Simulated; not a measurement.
The cost of calculations on C2H11BSi2

C2H11BSi2 (SMILES B[Si](C)(C)[SiH3]) has 16 atoms, and is taken here as neutral and with spin multiplicity 1. A run at the CCSD(T)/def2-SVP level (133 basis functions) took 8.4 s, on 2 threads of an Intel Xeon 6975P-C (Granite Rapids). Every run below took under a minute.

Neighbour distances include: Si–Si 2.38 Å, Si–C 1.90 Å, B–Si 2.00 Å, Si–H 1.50 Å. Single points, computed with an electronic-structure code. Each one ran with 2 threads of an Intel Xeon 6975P-C (Granite Rapids).

Method   Basis                       Energy (hartree)  Correlation energy (hartree)  Wall time  Notes
MP2      def2-TZVPP (331 functions)  −685.44126        −0.71242                      7.8 s      13 frozen orbitals
CCSD(T)  def2-SVP (133 functions)    −685.09211        −0.68265                      8.4 s      13 frozen orbitals

No ratio is drawn from the two times, since the runs differ in settings.

Neighbour distances at the start include: Si–Si 2.22 Å, Si–C 1.84 to 1.88 Å, B–Si 1.91 Å, Si–H 1.46 to 1.52 Å. Geometry optimisation, computed with an electronic-structure code. Settings: STO-3G (44 functions). PBE0-D4 took 31 s on 1 thread of an Intel Xeon Platinum 8259CL (Cascade Lake). Result: energy −678.36266 hartree, dipole 0.35 D.

Another geometry was used too. Neighbour distances include: Si–Si 2.35 Å, Si–C 1.92 Å, B–Si 1.95 Å, Si–H 1.47 Å. Single point, computed with an electronic-structure code. Settings: def2-SVP (133 functions); no search from other starts. r²SCAN-D4 took 1.8 s on 2 threads of an Intel Xeon 6975P-C (Granite Rapids). Result: energy −686.24819 hartree, HOMO–LUMO gap 3.79 eV.

The CCSD(T)/def2-SVP run was launched with:
    dft run input.yaml --threads 2 --pin off --max-ram 5220MiB --events-out events.jsonl --progress --plain --runs-dir runs

Times are wall-clock times, each measured once on a host shared with other jobs, which makes it rough. The times of the program are those of a development build of December 2026. Unless noted, its times include a search for a lower state from other starts. Results belong to these settings; their convergence is not shown here.
